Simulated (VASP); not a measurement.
# Ti3PO2: results and run times by method

The system is a crystal of composition Ti3PO2. A run at the r²SCAN level (6 atoms, 8×8×3 k mesh) finished in 5.5 min in VASP, with 1 MPI rank on an AMD EPYC (Zen 5).

Cell: 6 atoms, space group P-3m1, edges of 3.172, 3.172 and 8.023 Å, angles of 90°, 90° and 120°, 11.65 Å³ per atom. Single points with forces and stress, computed with VASP 6.6.1. Settings: an 8×8×3 k mesh; no spin polarisation. Each one ran with 1 MPI rank on an AMD EPYC (Zen 5).

| Method | Basis | Gap (eV) | Pressure (GPa) | Largest force (eV/Å) | Wall time |
| --- | --- | --- | --- | --- | --- |
| LDA | PAW (O, P, Ti_sv), 600 eV | none | −12.4 | 0.296 | 74 s |
| revPBE | PAW (O, P, Ti_sv), 600 eV | none | 3.0 | 0.058 | 82 s |
| r²SCAN | PAW (O, P, Ti_sv), 660 eV | none | −2.0 | 0.072 | 5.5 min |

No ratio to LDA is drawn for r²SCAN, since the runs differ in settings. The time of r²SCAN includes a first step with PBE, which took 91 s.

Each step of the r²SCAN run was launched with `mpirun -np 1 vasp_std > vasp.out`.

Times are wall-clock times, each measured once on a host shared with other jobs, which makes it rough. Results belong to these settings; their convergence is not shown here.
